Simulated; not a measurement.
# Timings for CHFSSe: HF and r²SCAN

CHFSSe (SMILES FC=S=[Se]) has 5 atoms, and is taken here as neutral and with spin multiplicity 1. A run at the r²SCAN-D4/def2-SVP level (83 basis functions) took 1.9 s, on 1 thread of an Arm Neoverse V2. Every run below took under ten seconds.

Neighbour distances: Se–S 2.08 Å, C–S 1.66 Å, C–F 1.32 Å, C–H 1.08 Å. Single points, computed with an electronic-structure code. Each one ran with 1 thread of an Arm Neoverse V2.
- r²SCAN-D4 (def2-SVP, 83 functions; no search from other starts): 1.9 s; energy −2937.62896 hartree
- HF (STO-3G, 38 functions): 0.24 s; energy −2902.65385 hartree

No cost ratio is given, since the runs differ in settings.

The r²SCAN-D4/def2-SVP run was launched with `dft run input.yaml --threads 1 --pin off --max-ram 2610MiB --events-out events.jsonl --progress --plain --runs-dir runs`.

Each time is the wall time of a single run on a shared host, where other jobs can slow it. The program was a development build of December 2026, and later builds may differ in speed. Unless noted, its times include a search for a lower state from other starts. Results belong to these settings; their convergence is not shown here.
